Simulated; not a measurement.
# SnGeHBrF2 at 4 levels of theory: results, times and hardware

SnGeHBrF2 has 6 atoms, and is taken here as neutral and with spin multiplicity 1. A run at the CCSD(T)/def2-SVP level (123 basis functions) needed 17 s, on 2 threads of an Intel Xeon 6975P-C (Granite Rapids). Every run below took under a minute.

Neighbour distances: Sn–Br 2.56 Å, Sn–F 2.20 Å, Ge–F 2.00 Å, Ge–H 1.62 Å. Single points, run with an electronic-structure code. Settings: core potential. Each one ran with 2 threads of an Intel Xeon 6975P-C (Granite Rapids).
- PBE0 (def2-TZVPD, 256 functions; also forces): 9.9 s; energy −5065.24735 hartree, HOMO–LUMO gap 4.52 eV, dipole 2.66 D
- MP2 (def2-TZVPP, 222 functions; 24 frozen orbitals): 6.0 s; energy −5062.15418 hartree, correlation energy −1.32077 hartree
- CCSD(T) (def2-SVP, 123 functions; 24 frozen orbitals): 17 s; energy −5060.94227 hartree, correlation energy −0.94601 hartree

No ratio to PBE0/def2-TZVPD is drawn for MP2/def2-TZVPP or CCSD(T)/def2-SVP, since the runs differ in settings.

Another geometry was used too. Neighbour distances: Sn–Br 2.50 Å, Sn–F 2.40 Å, Ge–F 2.12 to 2.13 Å, Ge–H 1.65 Å. Single point, computed with an electronic-structure code. Settings: def2-SVP (123 functions); no search from other starts; core potential. r²SCAN-D4 took 1.4 s on 2 threads of an Intel Xeon 6975P-C (Granite Rapids). Result: energy −5065.12322 hartree, HOMO–LUMO gap 3.03 eV.

The CCSD(T)/def2-SVP run was launched with `dft run input.yaml --threads 2 --pin off --max-ram 4350MiB --events-out events.jsonl --progress --plain --runs-dir runs`.

Each time is the wall time of a single run on a shared host, where other jobs can slow it. The program was a development build of December 2026, and later builds may differ in speed. Unless noted, its times include a search for a lower state from other starts. The results hold for the settings shown, and need not be converged.
